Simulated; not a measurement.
# What HF and r²SCAN cost for C3H7LiSn

C3H7LiSn has 12 atoms, and is taken here as neutral and with spin multiplicity 1. A run at the r²SCAN-D4/def2-SVP level (112 basis functions) needed 2.9 s, on 2 threads of an Arm Neoverse V1. Every run below took under ten seconds.

Neighbour distances include: Sn–C 2.22 Å, Li–Sn 2.83 Å, C–C 1.48 to 1.52 Å, Li–C 2.24 to 2.25 Å. Single points, computed with an electronic-structure code. Hardware for each run: 2 threads of an Arm Neoverse V1.
- r²SCAN-D4 (def2-SVP, 112 functions; no search from other starts; core potential): 2.9 s; energy −340.14122 hartree
- HF (STO-3G, 54 functions): 0.52 s; energy −6086.81344 hartree

No ratio is drawn from the two times, since the runs differ in settings.

The r²SCAN-D4/def2-SVP run was launched with `dft run input.yaml --threads 2 --pin off --max-ram 4350MiB --events-out events.jsonl --progress --plain --runs-dir runs`.

Each time is the wall time of a single run on a host shared with other jobs, which makes it rough. The program was a development build of December 2026, and later builds may differ in speed. Unless noted, its times include a search for a lower state from other starts. Results belong to these settings; their convergence is not shown here.
